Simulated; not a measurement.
# What PBE and CCSDT(Q) cost for GaClF

GaClF has 3 atoms, and is taken here with a charge of +1 and with spin multiplicity 3, which need not be its ground state. A run at the CCSDT(Q)/cc-pVDZ level (59 basis functions) took 2.1 min, on 1 thread of an Arm Neoverse V1. Every run below took under five minutes.

Neighbour distances: Ga–Cl 2.35 Å, Ga–F 1.88 Å. Single points, run with an electronic-structure code. Each one ran with 1 thread of an Arm Neoverse V1.

| Method | Basis | Energy (hartree) | Correlation energy (hartree) | Wall time | Notes |
| --- | --- | --- | --- | --- | --- |
| LDA | cc-pVDZ (59 functions) | −2479.35599 | – | 3.8 s | unrestricted |
| PBE | cc-pVDZ (59 functions) | −2483.94921 | – | 7.0 s | unrestricted |
| r²SCAN | cc-pVDZ (59 functions) | −2484.43159 | – | 16 s | unrestricted; also forces |
| HF | cc-pVDZ (59 functions) | −2481.84000 | – | 7.5 s | unrestricted |
| B3LYP | cc-pVDZ (59 functions) | −2484.57543 | – | 4.1 s | unrestricted |
| CAM-B3LYP | cc-pVDZ (59 functions) | −2484.61337 | – | 5.5 s | unrestricted |
| ωB97M-V | cc-pVDZ (59 functions) | −2484.35972 | – | 24 s | unrestricted; also forces |
| B2PLYP | cc-pVDZ (59 functions) | −2483.88453 | – | 11 s | 20 frozen orbitals; unrestricted |
| MP2 | def2-SVP (64 functions) | −2481.87071 | −0.48686 | 2.9 s | 15 frozen orbitals; restricted open-shell; no search from other starts; also forces |
| RPA@PBE | cc-pVDZ (59 functions) | −2482.36206 | −0.58797 | 12 s | 20 frozen orbitals; unrestricted |
| CCSD(T) | cc-pVDZ (59 functions) | −2482.21253 | −0.37253 | 46 s | 20 frozen orbitals; unrestricted; also forces |
| CCSDT(Q) | cc-pVDZ (59 functions) | −2482.21569 | −0.37568 | 2.1 min | 20 frozen orbitals; unrestricted |

No ratio to PBE/cc-pVDZ is drawn for the higher levels, because of different settings or searches for a lower state. CCSDT(Q)/cc-pVDZ lies 3.16 millihartree below CCSD(T)/cc-pVDZ.

The CCSDT(Q)/cc-pVDZ run was launched with `dft run in.yaml --threads 1 --pin off --events-out ev --progress --plain --max-ram 2393MiB`.

Times are wall-clock times, each measured once on a host shared with other jobs, which makes it rough. The program was a development build of December 2026, and later builds may differ in speed. Unless noted, its times include a search for a lower state from other starts. The results hold for the settings shown, and need not be converged.
